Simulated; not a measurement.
# What PBE and MP2 cost for Ni2Cu3

Ni2Cu3 has 5 atoms, and is taken here with a charge of +1 and with spin multiplicity 1. A run at the MP2/def2-TZVP level (225 basis functions) finished in 2.0 min, on 4 threads of an Intel Xeon 6975P-C (Granite Rapids), building on an earlier run. Every run below took under five minutes.

Neighbour distances: Cu–Cu 2.41 to 2.53 Å, Ni–Cu 2.28 to 2.30 Å. Single points, run with an electronic-structure code. Settings: def2-TZVP (225 functions); no search from other starts; started from an earlier run. Each run used 4 threads of an Intel Xeon 6975P-C (Granite Rapids).

| Method | Energy (hartree) | Correlation energy (hartree) | HOMO–LUMO gap (eV) | Wall time | Notes |
| --- | --- | --- | --- | --- | --- |
| LDA | −7924.48653 | – | – | 5.5 s |  |
| PBE-D4 | −7936.86013 | – | – | 8.5 s | also forces |
| B97M-V | −7936.32797 | – | – | 63 s |  |
| r²SCAN-D4 | −7937.93841 | – | – | 34 s |  |
| CAM-B3LYP-D4 | −7938.42550 | – | 3.65 | 13 s |  |
| PBE0-D4 | −7936.73113 | – | 1.47 | 13 s |  |
| MP2 | −7932.47986 | −2.48937 | – | 2.0 min | 37 frozen orbitals |

No ratio to PBE-D4 is drawn for the higher levels, since the runs differ in settings.

The MP2 run was launched with `dft run in.yaml --threads 4 --pin off --events-out ev --progress --plain --max-ram 4787MiB`.

Each time is the wall time of a single run on a shared host, where other jobs can slow it. The program was a development build of December 2026, and later builds may differ in speed. The results hold for the settings shown, and need not be converged.
